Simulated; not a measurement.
# How long does CCSDT(Q) take for SiP2H?

SiP2H has 4 atoms, and is taken here with a charge of +1 and with spin multiplicity 1. A run at the CCSDT(Q)/cc-pVDZ level (59 basis functions) needed 1.9 min, on 1 thread of an Intel Xeon at 2.5 GHz.

Neighbour distances: Si–P 2.01 to 2.10 Å, P–H 1.43 Å. Single points, run with an electronic-structure code. Hardware for each run: 1 thread of an Intel Xeon at 2.5 GHz.

| Method | Basis | Energy (hartree) | Correlation energy (hartree) | Wall time | Notes |
| --- | --- | --- | --- | --- | --- |
| BLYP | cc-pVDZ (59 functions) | −972.42258 | – | 17 s | unrestricted |
| PBE | cc-pVDZ (59 functions) | −971.95459 | – | 17 s | unrestricted |
| r²SCAN | cc-pVDZ (59 functions) | −972.32807 | – | 65 s | unrestricted |
| HF | cc-pVDZ (59 functions) | −970.64156 | – | 42 s | unrestricted |
| B3LYP | cc-pVDZ (59 functions) | −972.46001 | – | 32 s | unrestricted |
| PBE0 | cc-pVDZ (59 functions) | −972.02595 | – | 40 s | unrestricted |
| ωB97M-V | cc-pVDZ (59 functions) | −972.34416 | – | 95 s | unrestricted |
| B2PLYP | cc-pVDZ (59 functions) | −972.01624 | – | 56 s | 15 frozen orbitals; unrestricted |
| MP2 | 6-31G (41 functions) | −970.59797 | −0.11899 | 11 s | 15 frozen orbitals; unrestricted |
| RPA@PBE | cc-pVDZ (59 functions) | −971.11260 | −0.54334 | 30 s | 15 frozen orbitals; unrestricted |
| CCSD(T) | cc-pVDZ (59 functions) | −970.96847 | −0.37030 | 27 s | 15 frozen orbitals |
| CCSDT(Q) | cc-pVDZ (59 functions) | −970.97511 | −0.37694 | 1.9 min | 15 frozen orbitals |

No ratio to PBE/cc-pVDZ is drawn for the higher levels, because of different settings or searches for a lower state. ⟨S²⟩ of the unrestricted determinant reaches 1.33, against 0.00 for a pure spin state. CCSDT(Q)/cc-pVDZ lies 6.64 millihartree below CCSD(T)/cc-pVDZ. The T1 diagnostic reaches 0.063, so coupled cluster is less dependable here than usual. A busy host probably lengthened the runs of HF/cc-pVDZ and CCSD(T)/cc-pVDZ.

The CCSDT(Q)/cc-pVDZ run was launched with `dft run in.yaml --threads 1 --pin off --events-out ev --progress --plain --max-ram 2393MiB`.

Times are wall-clock times, each measured once on a shared host, where other jobs can slow it. The program was a development build of December 2026, and later builds may differ in speed. Unless noted, its times include a search for a lower state from other starts. Results belong to these settings; their convergence is not shown here.
